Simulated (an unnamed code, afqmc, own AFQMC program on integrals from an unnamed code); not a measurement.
# AlSi2H7O3: results and run times by method

AlSi2H7O3 has 13 atoms, and is taken here as neutral and with spin multiplicity 1. A run at the CCSD(T)/def2-TZVPP level (317 basis functions) needed 9.0 s in the unnamed code, on one NVIDIA H100 GPU and 4 threads of an AMD EPYC 7R13 (Zen 3).

Neighbour distances: Si–O 1.62 to 1.63 Å, Al–O 1.67 to 1.68 Å, Si–H 1.49 Å, O–H 0.96 Å. The geometry need not be a minimum. Single points, computed with the unnamed code. Each run used one NVIDIA H100 GPU and 4 threads of an AMD EPYC 7R13 (Zen 3).

| Method | Basis | Energy (hartree) | Correlation energy (hartree) | HOMO–LUMO gap (eV) | Wall time | Notes |
| --- | --- | --- | --- | --- | --- | --- |
| LDA | def2-TZVPP (317 functions) | −1046.64965 | – | – | 6.0 s |  |
| PBE-D4 | def2-TZVPP (317 functions) | −1050.99703 | – | – | 7.0 s |  |
| B97M-V | def2-TZVPP (317 functions) | −1051.41225 | – | – | 8.0 s |  |
| r²SCAN-D4 | def2-TZVPP (317 functions) | −1051.50128 | – | – | 4.4 s |  |
| B3LYP-D4 | def2-TZVPP (317 functions) | −1051.77939 | – | – | 4.9 s |  |
| PBE0-D4 | def2-TZVPP (317 functions) | −1051.08463 | – | 7.84 | 7.0 s |  |
| ωB97M-V | def2-TZVPP (317 functions) | −1051.55772 | – | – | 8.5 s |  |
| PBE-QIDH | def2-TZVPP (317 functions) | −1050.80159 | – | – | 2.7 s | 18 frozen orbitals |
| MP2 | def2-QZVPP (591 functions) | −1050.02303 | −1.11201 | – | 5.5 s | 18 frozen orbitals |
| RPA@PBE | def2-TZVPP (317 functions) | −1050.48146 | −1.69219 | – | 7.0 s | 18 frozen orbitals |
| CCSD(T) | def2-TZVPP (317 functions) | −1049.98255 | −1.10991 | – | 9.0 s | 18 frozen orbitals |

No ratio to PBE-D4/def2-TZVPP is drawn for the higher levels, because of different settings or a GPU on a shared host.

Another geometry was used too. Neighbour distances: Si–O 1.65 Å, Al–O 1.68 to 1.69 Å, Si–H 1.49 to 1.50 Å, O–H 0.96 Å. Single point, computed with afqmc (an in-house AFQMC program). Settings: def2-SVP (131 functions); 36 correlated electrons; integrals made beforehand. AFQMC/CISD (phaseless, with the CISD trial state; statistical error 0.75 millihartree) result: energy −1049.15756 hartree.

The CCSD(T)/def2-TZVPP run was launched with `dft run in.yaml --threads 4 --pin off --events-out ev --progress --plain --max-ram 66560MiB --backend cuda --devices 0, --max-vram 37GiB`.

Each time is the wall time of a single run on a host shared with other jobs, which makes it rough. Other jobs may have used the GPU too. The unnamed code was a development build of December 2026, and later builds may differ in speed. Unless noted, its times include a search for a lower state from other starts. The results hold for the settings shown, and need not be converged.
